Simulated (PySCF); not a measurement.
C4H4P: results and run times by method

C4H4P (SMILES [c-]1cc[pH]c1) has 9 atoms, and is taken here with a charge of −1 and with spin multiplicity 1. A run at the BHandHLYP/ma-def2-TZVP level (205 basis functions) finished in 3.9 s in PySCF, on 1 thread of an AMD EPYC 9R45 (Zen 5).

Neighbour distances: C–P 1.81 to 1.84 Å, C–C 1.37 to 1.48 Å, P–H 1.44 Å, C–H 1.10 Å. Single points, computed with PySCF 2.14.0 (with in-house routines). Settings: ma-def2-TZVP (205 functions); density fitting. Each run used 1 thread of an AMD EPYC 9R45 (Zen 5).

Method        Energy (hartree)  HOMO–LUMO gap (eV)  Wall time
BP86-D3(BJ)   −496.23117        1.82                12 s
BHandHLYP     −496.06361        4.41                3.9 s
ωB97X-D3(BJ)  −496.26257        6.26                4.8 s

No ratio to BP86-D3(BJ) is drawn for BHandHLYP or ωB97X-D3(BJ), since the runs differ in settings. The highest filled level lies above zero in at least one run, where the extra charge is then held only by the finite basis.

Each time is the wall time of a single run on a host shared with other jobs, which makes it rough. The results hold for the settings shown, and need not be converged.
